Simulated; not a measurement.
# What r²SCAN and CCSD(T) cost for C3HClFNS

C3HClFNS (SMILES Fc1ncc(Cl)s1) has 8 atoms, and is taken here as neutral and with spin multiplicity 1. A run at the CCSD(T)/def2-SVP level (111 basis functions) finished in 16 s, on 2 threads of an Arm Neoverse V1. Every run below took under a minute.

Neighbour distances include: C–Cl 1.72 Å, C–S 1.75 to 1.76 Å, C–F 1.32 Å, C–N 1.28 to 1.38 Å. Single points, run with an electronic-structure code. Hardware for each run: 2 threads of an Arm Neoverse V1.

| Method | Basis | Energy (hartree) | Correlation energy (hartree) | Wall time | Notes |
| --- | --- | --- | --- | --- | --- |
| MP2 | def2-TZVPP (253 functions) | −1126.46242 | −1.26694 | 9.3 s | 15 frozen orbitals |
| CCSD(T) | def2-SVP (111 functions) | −1125.63576 | −1.06129 | 16 s | 15 frozen orbitals |

No cost ratio is given, since the runs differ in settings.

Another geometry was used too. Neighbour distances include: C–Cl 1.70 Å, C–S 1.75 Å, C–F 1.31 Å, C–N 1.28 to 1.35 Å. Single point, run with an electronic-structure code. Settings: def2-SVP (111 functions); no search from other starts. r²SCAN-D4 took 2.5 s on 2 threads of an Arm Neoverse V1. Result: energy −1127.22175 hartree, HOMO–LUMO gap 4.51 eV.

The CCSD(T)/def2-SVP run was launched with `dft run input.yaml --threads 2 --pin off --max-ram 5220MiB --events-out events.jsonl --progress --plain --runs-dir runs`.

Times are wall-clock times, each measured once on a shared host, where other jobs can slow it. The times of the program are those of a development build of December 2026. Unless noted, its times include a search for a lower state from other starts. The results hold for the settings shown, and need not be converged.
